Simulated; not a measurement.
The cost of calculations on YIn30O48

The system is a supercell of composition YIn30O48 with a charge of −3 per cell. A run at the HSE06 level (79 atoms, 1×1×1 k mesh) took 2.9 min, on 8 threads of an Arm Neoverse V2.

Cell: 79 atoms, edges of 10.289 Å, angles of 90°, 13.79 Å³ per atom. Single points with forces, run with an electronic-structure code. Settings: no spin polarisation. Each run used 8 threads of an Arm Neoverse V2.

Method  Basis                         k mesh         Gap (eV)  Largest force (eV/Å)  Wall time
PBE     PAW (an earlier set), 420 eV  1×1×1 shifted  1.76      0.064                 17 s
r²SCAN  PAW (an earlier set), 500 eV  1×1×1          1.25      0.369                 18 s
HSE06   PAW (an earlier set), 420 eV  1×1×1          2.23      0.596                 2.9 min

No ratio to PBE is drawn for r²SCAN or HSE06, since the runs differ in settings.

The HSE06 run was launched with:
    dft run input.yaml --threads 8 --pin off --max-ram 19783MiB --backend cpu --events-out ev --progress --plain --runs-dir out

Times are wall-clock times, each measured once on a host shared with other jobs, which makes it rough. The program was a development build of December 2026, and later builds may differ in speed. Gaps lie between the cell's highest filled and lowest empty level on the k mesh. The results hold for the settings shown, and need not be converged.
